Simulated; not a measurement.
# The cost of calculations on AlSiNH4F

AlSiNH4F (SMILES [F][AlH-]1[NH2+][SiH]1) has 8 atoms, and is taken here as neutral and with spin multiplicity 2. A run at the r²SCAN-D4/def2-SVP level (84 basis functions) needed 4.2 s, on 2 threads of an AMD EPYC 7R43 (Zen 3). Every run below took under ten seconds.

Neighbour distances include: Al–Si 2.39 Å, Al–F 1.66 Å, Si–N 2.03 Å, Al–N 1.96 Å. Single points, computed with an electronic-structure code. Settings: unrestricted. Each one ran with 2 threads of an AMD EPYC 7R43 (Zen 3).
- r²SCAN-D4 (def2-SVP, 84 functions; no search from other starts): 4.2 s; energy −688.56024 hartree
- HF (STO-3G, 32 functions): 0.28 s; energy −678.72811 hartree

No cost ratio is given, since the runs differ in settings.

The r²SCAN-D4/def2-SVP run was launched with `dft run input.yaml --threads 2 --pin off --max-ram 4350MiB --events-out events.jsonl --progress --plain --runs-dir runs`.

Times are wall-clock times, each measured once on a shared host, where other jobs can slow it. The times of the program are those of a development build of December 2026. Unless noted, its times include a search for a lower state from other starts. Results belong to these settings; their convergence is not shown here.
